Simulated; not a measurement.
# MgI4: results and run times by method

MgI4 has 5 atoms, and is taken here as neutral and with spin multiplicity 1. A run at the CCSD(T)/def2-SVP level (122 basis functions) took 38 s, on 4 threads of an Arm Neoverse V1, building on an earlier run. Every run below took under a minute.

Neighbour distances: I–I 2.73 Å, Mg–I 2.57 to 3.48 Å. Single points, run with an electronic-structure code. Settings: no search from other starts. Each run used 4 threads of an Arm Neoverse V1.

| Method | Basis | Energy (hartree) | Correlation energy (hartree) | HOMO–LUMO gap (eV) | Dipole (D) | Wall time | Notes |
| --- | --- | --- | --- | --- | --- | --- | --- |
| BLYP-D4 | def2-TZVP (232 functions) | −1390.88263 | – | 0.78 | – | 3.1 s | core potential; started from an earlier run |
| PBE-D4 | def2-TZVP (232 functions) | −1390.91749 | – | 0.84 | 3.23 | 3.5 s | core potential; started from an earlier run; also forces |
| r²SCAN-D4 | def2-TZVP (232 functions) | −1391.52406 | – | 1.10 | – | 7.5 s | core potential; started from an earlier run |
| HF | STO-3G (117 functions) | −27600.09831 | – | 8.50 | – | 2.3 s |  |
| BHLYP-D4 | def2-TZVP (232 functions) | −1390.90811 | – | 4.46 | – | 10 s | core potential; started from an earlier run |
| LC-ωPBE | def2-TZVP (232 functions) | −1391.14413 | – | 7.32 | – | 4.7 s | core potential; started from an earlier run |
| PBE0-D4 | def2-TZVP (232 functions) | −1391.03931 | – | 2.68 | – | 9.0 s | core potential; started from an earlier run |
| MP2 | def2-TZVP (232 functions) | −1388.60561 | −2.17263 | – | – | 8.0 s | 17 frozen orbitals; core potential; started from an earlier run |
| CCSD(T) | def2-SVP (122 functions) | −1386.87422 | −0.55353 | – | – | 38 s | 17 frozen orbitals; core potential; started from an earlier run |

No ratio to PBE-D4/def2-TZVP is drawn for the higher levels, since the runs differ in settings.

The CCSD(T)/def2-SVP run was launched with `dft run in.yaml --threads 4 --pin off --events-out ev --progress --plain --max-ram 4787MiB`.

Times are wall-clock times, each measured once on a shared host, where other jobs can slow it. The program was a development build of December 2026, and later builds may differ in speed. The results hold for the settings shown, and need not be converged.
